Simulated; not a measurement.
# The cost of calculations on In2AsN

The system is a crystal of composition In2AsN. A run at the HSE06 level (8 atoms, 4×2×2 k mesh) needed 2.8 min, on 4 threads of an Arm Neoverse V2. Every run below took under five minutes.

Cell: 8 atoms, space group Pmc2_1, edges of 3.908, 6.794 and 6.395 Å, angles of 90°, 21.22 Å³ per atom. Single points with forces, stress and bands on a path, run with an electronic-structure code. Settings: no spin polarisation. Each one ran with 4 threads of an Arm Neoverse V2.

| Method | Basis | k mesh | Gap (eV) | Pressure (GPa) | Largest force (eV/Å) | Wall time | Notes |
| --- | --- | --- | --- | --- | --- | --- | --- |
| PBE | PAW, 420 eV | 6×4×4 | none | 2.7 | 0.051 | 22 s | also fields on a grid |
| r²SCAN | PAW, 500 eV | 6×4×4 | none | 0.0 | 0.004 | 16 s |  |
| HSE06 | PAW, 420 eV | 4×2×2 | none | −0.2 | 0.183 | 2.8 min | also fields on a grid |

No ratio to PBE is drawn for r²SCAN or HSE06, since the runs differ in settings.

Starting cell: 8 atoms, space group Pmc2_1, edges of 3.951, 6.884 and 6.458 Å, angles of 90°, 21.95 Å³ per atom. Relaxation of cell and atoms, computed with an electronic-structure code. Settings: plane waves to 500 eV with PAW; a 6×4×4 k mesh; no spin polarisation. r²SCAN took 57 s on 4 threads of an Arm Neoverse V2. Result: relaxed volume 21.22 Å³/atom, no gap.

The HSE06 run was launched with `dft run input.yaml --threads 4 --pin off --max-ram 6451MiB --backend cpu --events-out ev --progress --plain --runs-dir out`.

Each time is the wall time of a single run on a host shared with other jobs, which makes it rough. The program was a development build of December 2026, and later builds may differ in speed. The 4×2×2 mesh is coarse, and a denser one would cost more. Results belong to these settings; their convergence is not shown here.
